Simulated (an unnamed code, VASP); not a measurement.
# The cost of calculations on LiAu3O2

The system is a crystal of composition LiAu3O2. A relaxation of cell and atoms at the r²SCAN+rVV10 level (6 atoms, 6×6×6 k mesh) needed 37 s in the unnamed code, on 2 threads of an Intel Xeon Platinum 8488C (Sapphire Rapids).

Starting cell: 6 atoms, space group P6/mmm, edges of 5.496, 5.496 and 3.584 Å, angles of 90°, 90° and 120°, 15.62 Å³ per atom. Relaxation of cell and atoms, computed with the unnamed code. Settings: plane waves to 500 eV with PAW; a 6×6×6 k mesh; no spin polarisation. r²SCAN+rVV10 took 37 s on 2 threads of an Intel Xeon Platinum 8488C (Sapphire Rapids). Result: relaxed volume 15.78 Å³/atom, no gap.

The cell is the same as at the start above. Single point with forces and stress, run with VASP 6.6.1. Settings: plane waves to 750 eV with PAW (Au, Li_sv, O); a 6×6×6 k mesh; no spin polarisation; PBEsol. Result: no gap, pressure −0.2 GPa.

The r²SCAN+rVV10 run was launched with `dft run input.yaml --threads 2 --pin off --max-ram 2211MiB --backend cpu --events-out ev --progress --plain --runs-dir out`.

Each time is the wall time of a single run on a shared host, where other jobs can slow it. The times of the unnamed code are those of a development build of December 2026. The results hold for the settings shown, and need not be converged.
